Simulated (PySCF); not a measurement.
# C3H11O4Sm: results and run times by method

C3H11O4Sm has 19 atoms, and is taken here with a charge of −1 and with spin multiplicity 1. A run at the ωB97X level (184 basis functions) needed 18 s in PySCF, on 4 threads of an Intel Xeon 6975P-C (Granite Rapids), building on an earlier run.

Neighbour distances include: Sm–O 2.29 to 2.83 Å, C–O 1.35 Å, Sm–H 2.80 Å, O–H 0.97 Å. Single points with forces, computed with PySCF 2.14.0. Settings: Sm lcecp-0-SVP with ECP52, O def2-SVP, C def2-SVP, H def2-SVP (184 functions); density fitting; 6 f electrons in the core, outside the multiplicity; started from an earlier run. Hardware for each run: 4 threads of an Intel Xeon 6975P-C (Granite Rapids).
- BP86: 15 s; energy −450.57402 hartree, HOMO–LUMO gap 3.28 eV
- ωB97X: 18 s; energy −450.41652 hartree, HOMO–LUMO gap 8.88 eV

No cost ratio is given, because of a start from an earlier run.

The ωB97X run was launched with `OMP_NUM_THREADS=4 python run.py`.

Times are wall-clock times, each measured once on a shared host, where other jobs can slow it. Results belong to these settings; their convergence is not shown here.
